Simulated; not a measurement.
# CH6F2NSi: results and run times by method

CH6F2NSi (SMILES [NH3+]C[SiH](F)F) has 11 atoms, and is taken here with a charge of +1 and with spin multiplicity 1. A run at the r²SCAN-D4/def2-SVP level (104 basis functions) took 2.3 s, on 2 threads of an Intel Xeon Platinum 8259CL (Cascade Lake). Every run below took under ten seconds.

Neighbour distances include: Si–F 1.60 Å, Si–C 1.94 Å, C–N 1.49 Å, Si–H 1.43 Å. Single points, computed with an electronic-structure code. Each run used 2 threads of an Intel Xeon Platinum 8259CL (Cascade Lake).
- r²SCAN-D4 (def2-SVP, 104 functions; no search from other starts): 2.3 s; energy −585.02441 hartree, HOMO–LUMO gap 8.25 eV
- HF (STO-3G, 35 functions): 0.26 s; energy −576.19655 hartree

No cost ratio is given, since the runs differ in settings.

The r²SCAN-D4/def2-SVP run was launched with `dft run input.yaml --threads 2 --pin off --max-ram 4350MiB --events-out events.jsonl --progress --plain --runs-dir runs`.

Times are wall-clock times, each measured once on a host shared with other jobs, which makes it rough. The program was a development build of December 2026, and later builds may differ in speed. Unless noted, its times include a search for a lower state from other starts. Results belong to these settings; their convergence is not shown here.
